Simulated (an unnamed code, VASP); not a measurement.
What PBE and r²SCANh cost for Ga14AlP16

The system is a supercell of composition Ga14AlP16 with a charge of −3 per cell. A run at the r²SCANh level (31 atoms, 1×1×1 k mesh) finished in 20 min in VASP, with 1 MPI rank on an Intel Xeon.

Cell: 31 atoms, edges of 9.442 Å, angles of 109.5°, 20.91 Å³ per atom. Single points with forces and stress, computed with VASP 6.6.1. Settings: a 1×1×1 k mesh; no spin polarisation.

Method   Basis                      Largest force (eV/Å)  Wall time  Hardware                      Notes
PBE      PAW (Al, Ga_d, P), 400 eV  0.021                 2.0 min    1 MPI rank, AMD EPYC (Zen 5)
r²SCANh  PAW (Al, Ga_d, P), 440 eV  0.379                 20 min     1 MPI rank, Intel Xeon        PRECFOCK = Fast

No ratio is drawn from the two times, since the runs differ in hardware and settings. The time of r²SCANh includes a first step with PBE, which took 2.8 min.

Cell: 31 atoms, edges of 9.442 Å, angles of 109.5°, 20.91 Å³ per atom. Its atoms' positions may differ from those above. Single points with forces, computed with the unnamed code. Settings: no spin polarisation. Hardware for each run: 8 threads of an Arm Neoverse V2.

Method  Basis                         k mesh         Gap (eV)  Largest force (eV/Å)
PBE     PAW (an earlier set), 420 eV  2×2×2 shifted  0.76      0.173
r²SCAN  PAW (an earlier set), 500 eV  1×1×1 shifted  0.97      0.304

Each step of the r²SCANh run was launched with:
    mpirun -np 1 vasp_gam > vasp.out

Each time is the wall time of a single run on a host shared with other jobs, which makes it rough. Gaps lie between the cell's highest filled and lowest empty level on the k mesh. The 1×1×1 mesh is coarse, and a denser one would cost more. The results hold for the settings shown, and need not be converged.
